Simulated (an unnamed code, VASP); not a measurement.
# What PBE and r²SCAN cost for Pb2CO3Cl2

The system is a periodic cell of composition Pb2CO3Cl2. A run at the r²SCAN level (32 atoms, 3×3×3 k mesh) finished in 2.3 min in the unnamed code, on 1 thread of an Arm Neoverse V1.

Cell: 32 atoms, space group P4/mbm, edges of 8.160, 8.160 and 8.883 Å, angles of 90°, 18.48 Å³ per atom. Single points with forces, stress, populations and field gradients, run with the unnamed code. Settings: a 3×3×3 k mesh. Each one ran with 1 thread of an Arm Neoverse V1.
- PBE+SOC (plane waves to 420 eV with fully relativistic PAW; noncollinear spin): 22 min; gap 2.85 eV, pressure 1.9 GPa, largest force 0.066 eV/Å
- r²SCAN (plane waves to 500 eV with PAW; no spin polarisation; also fields on a grid): 2.3 min; gap 3.81 eV, pressure −0.6 GPa, largest force 0.475 eV/Å

No cost ratio is given, since the runs differ in settings.

The cell is the same as above. Single point with forces, stress and field gradients, run with VASP 6.6.1. Settings: plane waves to 580 eV with PAW (C, Cl, O, Pb_d); a 3×3×3 k mesh; no spin polarisation; r²SCAN on one NVIDIA H100 GPU and 4 MPI ranks on an AMD EPYC 7R13 (Zen 3). Result: gap 3.82 eV, pressure −0.2 GPa, largest force 0.165 eV/Å.

The r²SCAN (unnamed code) run was launched with `dft run input.yaml --threads 1 --pin off --max-ram 3072MiB --backend cpu --events-out ev --progress --plain --runs-dir out`.

Each time is the wall time of a single run on a host shared with other jobs, which makes it rough. The times of the unnamed code are those of a development build of December 2026. With spin, its times can include a search for a lower state. Gaps are read on the k mesh, which can miss the band edges. Results belong to these settings; their convergence is not shown here.
